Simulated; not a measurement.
# How long does CCSD(T) take for Si2H6S2?

Si2H6S2 (SMILES [SiH3]SS[SiH3]) has 10 atoms, and is taken here as neutral and with spin multiplicity 1. A run at the CCSD(T)/def2-TZVPP level (252 basis functions) took 28 s, on 4 threads of an Intel Xeon 6975P-C (Granite Rapids). Every run below took under a minute.

Neighbour distances: S–S 2.08 Å, Si–S 2.14 Å, Si–H 1.48 to 1.49 Å. Single points, run with an electronic-structure code. Each run used 4 threads of an Intel Xeon 6975P-C (Granite Rapids).

| Method | Basis | Energy (hartree) | Correlation energy (hartree) | HOMO–LUMO gap (eV) | Dipole (D) | Wall time | Notes |
| --- | --- | --- | --- | --- | --- | --- | --- |
| PBE-D4 | def2-TZVPP (252 functions) | −1378.41720 | – | 3.70 | 1.04 | 1.6 s | also forces |
| r²SCAN-D4 | def2-TZVPP (252 functions) | −1378.95266 | – | 4.11 | 1.13 | 2.8 s | also forces |
| PBE0-D4 | def2-TZVPP (252 functions) | −1378.54288 | – | 5.82 | – | 2.2 s |  |
| ωB97M-V | def2-TZVPP (252 functions) | −1378.95892 | – | 9.98 | 1.14 | 6.5 s | also forces |
| ωB97X-V | def2-TZVPP (252 functions) | −1378.84806 | – | 10.31 | – | 4.8 s |  |
| B2PLYP | def2-TZVPP (252 functions) | −1378.55696 | – | – | – | 3.3 s | 20 frozen orbitals |
| MP2 | def2-QZVPP (460 functions) | −1377.20821 | −0.65859 | – | – | 13 s | 20 frozen orbitals |
| CCSD(T) | def2-TZVPP (252 functions) | −1377.21405 | −0.70523 | – | – | 28 s | 20 frozen orbitals |

At the same numerical settings on the same kind of machine, r²SCAN-D4/def2-TZVPP took about 1.7 times as long as PBE-D4/def2-TZVPP, and ωB97M-V/def2-TZVPP about 4.1 times. No ratio to PBE-D4/def2-TZVPP is drawn for the other higher levels, since the runs differ in settings.

The CCSD(T)/def2-TZVPP run was launched with `dft run in.yaml --threads 4 --pin off --events-out ev --progress --plain --max-ram 10444MiB`.

Each time is the wall time of a single run on a shared host, where other jobs can slow it. The program was a development build of December 2026, and later builds may differ in speed. Unless noted, its times include a search for a lower state from other starts. The results hold for the settings shown, and need not be converged.
